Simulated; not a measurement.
# C5H8OS at 2 levels of theory: results, times and hardware

C5H8OS (SMILES O=C1CCCSC1) has 15 atoms, and is taken here as neutral and with spin multiplicity 3, which need not be its ground state. A run at the r²SCAN+rVV10/cc-pVTZ level (326 basis functions) needed 9.5 s, on one NVIDIA H100 GPU and 2 threads of an AMD EPYC 7R13 (Zen 3). Every run below took under a minute.

Neighbour distances: C–S 1.80 to 1.81 Å, C–O 1.21 Å, C–C 1.51 to 1.53 Å, C–H 1.09 to 1.10 Å. Single points with forces, computed with an electronic-structure code. Hardware for each run: one NVIDIA H100 GPU and 2 threads of an AMD EPYC 7R13 (Zen 3).
- PBEsol-D4 (def2-TZVPD, 343 functions; restricted open-shell): 11 s; energy −666.53674 hartree, dipole 2.97 D
- r²SCAN+rVV10 (cc-pVTZ, 326 functions; unrestricted): 9.5 s; energy −668.48611 hartree, dipole 2.90 D

No ratio is drawn from the two times, since the runs differ in settings.

The r²SCAN+rVV10/cc-pVTZ run was launched with `dft run in.yaml --threads 2 --pin off --events-out ev --progress --plain --max-ram 22528MiB --backend cuda --devices 0, --max-vram 18GiB`.

Times are wall-clock times, each measured once on a shared host, where other jobs can slow it. Other jobs may have used the GPU too. The program was a development build of December 2026, and later builds may differ in speed. Unless noted, its times include a search for a lower state from other starts. The results hold for the settings shown, and need not be converged.
